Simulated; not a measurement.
# Timings for BSiH7SeO: r²SCAN, CCSD(T) and more

BSiH7SeO (SMILES [SiH3][OH+][BH2-][SeH]) has 11 atoms, and is taken here as neutral and with spin multiplicity 1. A run at the CCSD(T)/def2-SVP level (113 basis functions) needed 14 s, on 2 threads of an Arm Neoverse V1. Every run below took under a minute.

Neighbour distances include: B–Se 2.02 Å, Si–O 1.73 Å, B–O 1.69 Å, Se–H 1.47 Å. Single points, run with an electronic-structure code. Hardware for each run: 2 threads of an Arm Neoverse V1.

| Method | Basis | Energy (hartree) | Correlation energy (hartree) | Wall time | Notes |
| --- | --- | --- | --- | --- | --- |
| MP2 | def2-TZVPP (250 functions) | −2793.27204 | −0.77864 | 7.2 s | 16 frozen orbitals |
| CCSD(T) | def2-SVP (113 functions) | −2792.66906 | −0.70237 | 14 s | 16 frozen orbitals |

No ratio is drawn from the two times, since the runs differ in settings.

Another geometry was used too. Neighbour distances include: B–Se 2.04 Å, Si–O 1.67 Å, B–O 1.62 Å, Se–H 1.43 Å. Single point, computed with an electronic-structure code. Settings: def2-SVP (113 functions); no search from other starts. r²SCAN-D4 took 2.3 s on 2 threads of an Arm Neoverse V1. Result: energy −2794.80284 hartree.

The CCSD(T)/def2-SVP run was launched with `dft run input.yaml --threads 2 --pin off --max-ram 4350MiB --events-out events.jsonl --progress --plain --runs-dir runs`.

Times are wall-clock times, each measured once on a host shared with other jobs, which makes it rough. The times of the program are those of a development build of December 2026. Unless noted, its times include a search for a lower state from other starts. Results belong to these settings; their convergence is not shown here.
